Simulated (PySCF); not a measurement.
# What KT3 and PBE0 cost for C8H18O2S

C8H18O2S (SMILES CCCCS(=O)(=O)CCCC) has 29 atoms, and is taken here as neutral and with spin multiplicity 1. An NMR calculation at the PBE0/pcSseg-1 level (284 basis functions) finished in 51 s in PySCF, on 2 threads of an Intel Xeon 6975P-C (Granite Rapids). Every run below took under five minutes.

Neighbour distances: S–O 1.46 Å, C–S 1.80 Å, C–C 1.52 Å, C–H 1.10 Å. NMR calculation with field gradients and fields on a grid, computed with PySCF 2.14.0 (with in-house routines). Settings: pcSseg-1 (284 functions); density fitting. PBE0 took 51 s on 2 threads of an Intel Xeon 6975P-C (Granite Rapids). Result: mean C shielding 153.3 ppm, mean H shielding 29.69 ppm, HOMO–LUMO gap 8.96 eV.

Another geometry was used too. Neighbour distances: S–O 1.44 Å, C–S 1.83 Å, C–C 1.52 to 1.53 Å, C–H 1.09 Å. NMR calculation, computed with PySCF 2.14.0 (with in-house routines). Settings: 6-31G* (194 functions); density fitting. KT3 took 78 s on 1 thread of an Intel Xeon Platinum 8488C (Sapphire Rapids). Result: mean C shielding 162.9 ppm, mean H shielding 30.80 ppm, HOMO–LUMO gap 7.27 eV.

Each time is the wall time of a single run on a host shared with other jobs, which makes it rough. The results hold for the settings shown, and need not be converged.
